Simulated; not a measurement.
# BeZn3Te4: results and run times by method

The system is a crystal of composition BeZn3Te4. A run at the r²SCAN level (8 atoms, 6×6×4 k mesh) needed 38 s, on 4 threads of an AMD EPYC 7R43 (Zen 3), building on an earlier run. Every run below took under a minute.

Cell: 8 atoms, space group P-4m2, edges of 4.270, 4.270 and 12.162 Å, angles of 90°, 27.71 Å³ per atom. Single points, computed with an electronic-structure code. Settings: no spin polarisation. Each one ran with 4 threads of an AMD EPYC 7R43 (Zen 3).

| Method | Basis | k mesh | Gap (eV) | Pressure (GPa) | Largest force (eV/Å) | Wall time | Notes |
| --- | --- | --- | --- | --- | --- | --- | --- |
| PBE | PAW, 420 eV | 4×4×2 | 1.51 | 0.1 | 0.016 | 3.9 s | also forces and stress |
| r²SCAN | PAW, 500 eV | 6×6×4 | 2.06 | – | – | 38 s | started from an earlier run; also analysis of states |

No cost ratio is given, since the runs differ in settings.

The r²SCAN run was launched with `dft run input.yaml --threads 4 --pin off --max-ram 8192MiB --backend cpu --events-out ev --progress --plain --runs-dir out`.

Each time is the wall time of a single run on a host shared with other jobs, which makes it rough. The times of the program are those of a development build of December 2026. Gaps are read on the k mesh, which can miss the band edges. Results belong to these settings; their convergence is not shown here.
